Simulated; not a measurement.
# How long does BHLYP take for AlNH6O2?

AlNH6O2 has 10 atoms, and is taken here as neutral and with spin multiplicity 1. A geometry optimisation at the BHLYP-D4/6-31G* level (76 basis functions) took 33 s, on 2 threads of an Intel Xeon Platinum 8259CL (Cascade Lake).

Neighbour distances at the start include: Al–O 1.70 Å, Al–N 1.76 Å, Al–H 1.57 Å, O–H 0.95 to 0.98 Å. No bond of normal length joins AlNH4O and H2O, which come within 1.87 Å. Geometry optimisation, run with an electronic-structure code. Settings: 6-31G* (76 functions). BHLYP-D4 took 33 s on 2 threads of an Intel Xeon Platinum 8259CL (Cascade Lake). Result: energy −451.20842 hartree, dipole 2.12 D.

Neighbour distances at the start include: Al–O 1.75 Å, Al–N 1.89 Å, Al–H 1.60 Å, O–H 0.97 to 1.00 Å. No bond of normal length joins AlNH4O and H2O, which come within 2.25 Å. Geometry optimisation, run with an electronic-structure code. Settings: cc-pVDZ (90 functions). PBE-D4 took 17 s on 2 threads of an Intel Xeon Platinum 8488C (Sapphire Rapids). Result: energy −450.97725 hartree, dipole 2.29 D.

The BHLYP-D4/6-31G* run was launched with `dft run input.yaml --threads 2 --pin off --max-ram 3072MiB --backend cpu --events-out ev --progress --plain --runs-dir out`.

Times are wall-clock times, each measured once on a shared host, where other jobs can slow it. The program was a development build of December 2026, and later builds may differ in speed. Unless noted, its times include a search for a lower state from other starts. Results belong to these settings; their convergence is not shown here.
